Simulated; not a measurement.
# Timings for C9H14IN: PBE, MP2 and more

C9H14IN (SMILES CCCC[n+]1ccccc1.[I-]) has 25 atoms, and is taken here as neutral and with spin multiplicity 1. A run at the MP2/def2-SVP level (236 basis functions) needed 8.5 s, on 4 threads of an Arm Neoverse V2, building on an earlier run.

Neighbour distances: C–N 1.36 to 1.46 Å, C–C 1.37 to 1.52 Å, C–H 1.09 to 1.11 Å. No bond of normal length joins C9H14N and I, which come within 2.81 Å. Single points, run with an electronic-structure code. Settings: no search from other starts. Each one ran with 4 threads of an Arm Neoverse V2.

| Method | Basis | Energy (hartree) | Correlation energy (hartree) | HOMO–LUMO gap (eV) | Dipole (D) | Wall time | Notes |
| --- | --- | --- | --- | --- | --- | --- | --- |
| BLYP-D4 | def2-TZVP (444 functions) | −703.79316 | – | 1.88 | – | 10 s | core potential; started from an earlier run |
| PBE-D4 | def2-TZVP (444 functions) | −703.46393 | – | 1.91 | – | 9.5 s | core potential; started from an earlier run |
| r²SCAN-D4 | def2-TZVP (444 functions) | −703.87265 | – | 2.17 | 8.07 | 21 s | core potential; started from an earlier run; also forces |
| HF | STO-3G (91 functions) | −7249.17517 | – | 7.99 | – | 0.95 s |  |
| PBE0-D4 | def2-TZVP (444 functions) | −703.53398 | – | 3.45 | – | 21 s | core potential; started from an earlier run |
| MP2 | def2-SVP (236 functions) | −701.27997 | −1.51904 | – | – | 8.5 s | 14 frozen orbitals; core potential; started from an earlier run |

No ratio to PBE-D4/def2-TZVP is drawn for r²SCAN-D4/def2-TZVP, PBE0-D4/def2-TZVP or MP2/def2-SVP, because of different settings or a start from an earlier run.

The MP2/def2-SVP run was launched with `dft run in.yaml --threads 4 --pin off --events-out ev --progress --plain --max-ram 6963MiB`.

Each time is the wall time of a single run on a host shared with other jobs, which makes it rough. The program was a development build of December 2026, and later builds may differ in speed. Results belong to these settings; their convergence is not shown here.
